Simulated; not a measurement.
# C22H61O20Sn12 at 3 levels of theory: results, times and hardware

C22H61O20Sn12 has 115 atoms, and is taken here with a charge of +1 and with spin multiplicity 1. A run at the PBE0-D4/def2-SVP level (1205 basis functions) took 23 s, on one NVIDIA H100 GPU and 11 threads of an AMD EPYC 7R13 (Zen 3), building on an earlier run. Every run below took under a minute.

Neighbour distances include: Sn–Sn 3.27 to 3.44 Å, Sn–O 2.06 to 2.27 Å, Sn–C 2.16 to 2.18 Å, C–C 1.52 to 1.53 Å. Single points, computed with an electronic-structure code. Settings: def2-SVP (1205 functions); no search from other starts; density fitting; core potential; started from an earlier run. Hardware for each run: one NVIDIA H100 GPU and 11 threads of an AMD EPYC 7R13 (Zen 3).

| Method | Energy (hartree) | HOMO–LUMO gap (eV) | Wall time | Notes |
| --- | --- | --- | --- | --- |
| PBE-D4 | −4947.56100 | 2.98 | 11 s |  |
| r²SCAN-D4 | −4949.98145 | 3.35 | 13 s | also forces |
| PBE0-D4 | −4947.75774 | 4.77 | 23 s | also forces |

No ratio to PBE-D4 is drawn for r²SCAN-D4 or PBE0-D4, since the runs differ in settings.

The PBE0-D4 run was launched with `dft run in.yaml --threads 11 --pin off --events-out ev --progress --plain --max-ram 174080MiB --backend cuda --devices 0, --max-vram 75GiB`.

Times are wall-clock times, each measured once on a shared host, where other jobs can slow it. The program was a development build of December 2026, and later builds may differ in speed. Results belong to these settings; their convergence is not shown here.
